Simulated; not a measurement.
# How long does HSE06 take for Be31MoSe32?

The system is a supercell of composition Be31MoSe32 with a charge of +1 per cell. A run at the HSE06 level (64 atoms, 1×1×1 shifted k mesh) finished in 48 s, on one NVIDIA GB200 GPU and 8 threads of an Arm Neoverse V2. Every run below took under a minute.

Cell: 64 atoms, edges of 10.258 Å, angles of 90°, 16.86 Å³ per atom. Single point with forces, populations and analysis of states, run with an electronic-structure code. Settings: plane waves to 420 eV with PAW; a 1×1×1 shifted k mesh; spin-polarised; symmetry off. HSE06 took 48 s on one NVIDIA GB200 GPU and 8 threads of an Arm Neoverse V2. Result: largest force 0.219 eV/Å.

At one k point in this cell, the results of HSE06 may be off.

Starting cell: 64 atoms, edges of 10.258 Å, angles of 90°, 16.86 Å³ per atom. Its atoms' positions may differ from those above. Relaxation of the atoms, run with an electronic-structure code. Further output: populations. Settings: plane waves to 420 eV with PAW; a 1×1×1 shifted k mesh; spin-polarised; symmetry off. PBEsol took 11 s on one NVIDIA GB200 GPU and 8 threads of an Arm Neoverse V2. Result: gap 0.08 eV, net moment 1.00 μB.

The HSE06 run was launched with `dft run in.yaml --threads 8 --pin off --max-ram 118750MiB --runs-dir r --events-out ev --progress --plain --backend cuda --devices 0, --max-vram 170GiB`.

Each time is the wall time of a single run on a shared host, where other jobs can slow it. Other jobs may have used the GPU too. The times of the program are those of a development build of December 2026. With spin, its times can include a search for a lower state. Gaps lie between the cell's highest filled and lowest empty level on the k mesh. The results hold for the settings shown, and need not be converged.
